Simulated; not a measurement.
# What PBE and PBE0 cost for Bi2H4O5

Bi2H4O5 has 11 atoms, and is taken here with a charge of −1 and with spin multiplicity 2. A run at the PBE0-D4/def2-TZVPD level (348 basis functions) finished in 36 s, on 4 threads of an Arm Neoverse V1. Every run below took under a minute.

Neighbour distances: Bi–Bi 3.28 Å, Bi–O 2.13 to 2.19 Å, O–H 0.98 Å. Single points, computed with an electronic-structure code. Settings: def2-TZVPD (348 functions); unrestricted; no search from other starts; core potential. Hardware for each run: 4 threads of an Arm Neoverse V1.
- PBE-D4 (started from an earlier run): 14 s; energy −807.81127 hartree
- LC-ωPBE (started from an earlier run): 55 s; energy −807.92767 hartree
- PBE0-D4: 36 s; energy −807.71023 hartree

No ratio to PBE-D4 is drawn for LC-ωPBE or PBE0-D4, because of different settings or a start from an earlier run. The highest filled level lies above zero in at least one run, where the extra charge is then held only by the finite basis.

The PBE0-D4 run was launched with `dft run in.yaml --threads 4 --pin off --events-out ev --progress --plain --max-ram 4787MiB`.

Each time is the wall time of a single run on a shared host, where other jobs can slow it. The program was a development build of December 2026, and later builds may differ in speed. The results hold for the settings shown, and need not be converged.
